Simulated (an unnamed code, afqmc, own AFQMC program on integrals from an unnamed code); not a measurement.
# What PBE and CCSDT(Q) cost for SbH2

SbH2 (SMILES [SbH2]) has 3 atoms, and is taken here as neutral and with spin multiplicity 2. A run at the CCSDT(Q)/def2-TZVP level (62 basis functions) took 2.8 s in the unnamed code, on one NVIDIA H100 GPU and 1 thread of an AMD EPYC 7R13 (Zen 3).

Neighbour distances: Sb–H 1.71 Å. Single points, run with the unnamed code. Settings: STO-3G (29 functions); unrestricted. Each one ran with 1 thread of an Arm Neoverse V2.

| Method | Energy (hartree) | Correlation energy (hartree) | Wall time | Notes |
| --- | --- | --- | --- | --- |
| PBE | −6253.95746 | – | 1.4 s |  |
| revPBE | −6254.23390 | – | 1.5 s |  |
| r²SCAN | −6254.76860 | – | 5.4 s |  |
| HF | −6252.49037 | – | 0.22 s |  |
| B3LYP | −6254.58461 | – | 1.8 s |  |
| HSE06 | −6254.32374 | – | 2.1 s |  |
| ωB97M-V | −6254.68236 | – | 16 s |  |
| B2PLYP | −6254.09348 | – | 1.9 s | 18 frozen orbitals |
| MP2 | −6252.51668 | −0.02631 | 0.22 s | 18 frozen orbitals |
| RPA@PBE | −6252.55854 | −0.07447 | 1.7 s | 18 frozen orbitals |
| CCSD(T) | −6252.53199 | −0.04162 | 0.30 s | 18 frozen orbitals |
| CCSDT | −6252.53202 | −0.04165 | 0.46 s | 18 frozen orbitals |
| CCSDT(Q) | −6252.53202 | −0.04165 | 0.68 s | 18 frozen orbitals |
| CCSDTQ | −6252.53202 | −0.04165 | 42 s | 18 frozen orbitals |
| full CI | −6252.53202 | – | 0.40 s | 18 frozen orbitals |

No ratio to PBE is drawn for the higher levels, because of different settings or searches for a lower state.

Another geometry was used too. Neighbour distances: Sb–H 1.72 Å. Single point, run with afqmc (an in-house AFQMC program). Settings: def2-TZVP (62 functions); unrestricted; 7 correlated electrons; integrals made beforehand. AFQMC/CISD (phaseless, with the CISD trial state; statistical error 0.06 millihartree) result: energy −240.53817 hartree.

The geometry is the same as just above. Single points, run with the unnamed code. Settings: unrestricted; core potential.

| Method | Basis | Energy (hartree) | Correlation energy (hartree) | Wall time | Hardware | Notes |
| --- | --- | --- | --- | --- | --- | --- |
| PBE | def2-TZVP (62 functions) | −241.40673 | – | 0.79 s | 1 thread, AMD EPYC 7R13 (Zen 3) |  |
| CCSD(T) | def2-TZVPP (78 functions) | −240.54405 | −0.14014 | 2.0 s | 1 × NVIDIA H100 + 1 thread, AMD EPYC 7R13 (Zen 3) | 9 frozen orbitals |
| CCSDT(Q) | def2-TZVP (62 functions) | −240.53847 | −0.13498 | 2.8 s | 1 × NVIDIA H100 + 1 thread, AMD EPYC 7R13 (Zen 3) | 9 frozen orbitals |

No ratio to PBE/def2-TZVP is drawn for CCSD(T)/def2-TZVPP or CCSDT(Q)/def2-TZVP, since the runs differ in hardware or settings.

Neighbour distances at the start: Sb–H 1.68 Å. Geometry optimisation, run with the unnamed code. Settings: def2-SVP (36 functions); unrestricted; core potential. PBE0 took 3.2 s on one NVIDIA H100 GPU and 1 thread of an AMD EPYC 7R13 (Zen 3). Result: energy −241.41181 hartree, dipole 0.16 D.

The CCSDT(Q)/def2-TZVP run was launched with `dft run in.yaml --threads 1 --pin off --events-out ev --progress --plain --max-ram 16896MiB --backend cuda --devices 0, --max-vram 18GiB`.

Times are wall-clock times, each measured once on a host shared with other jobs, which makes it rough. Other jobs may have used the GPU too. The times of the unnamed code are those of a development build of December 2026. Unless noted, its times include a search for a lower state from other starts. The results hold for the settings shown, and need not be converged.
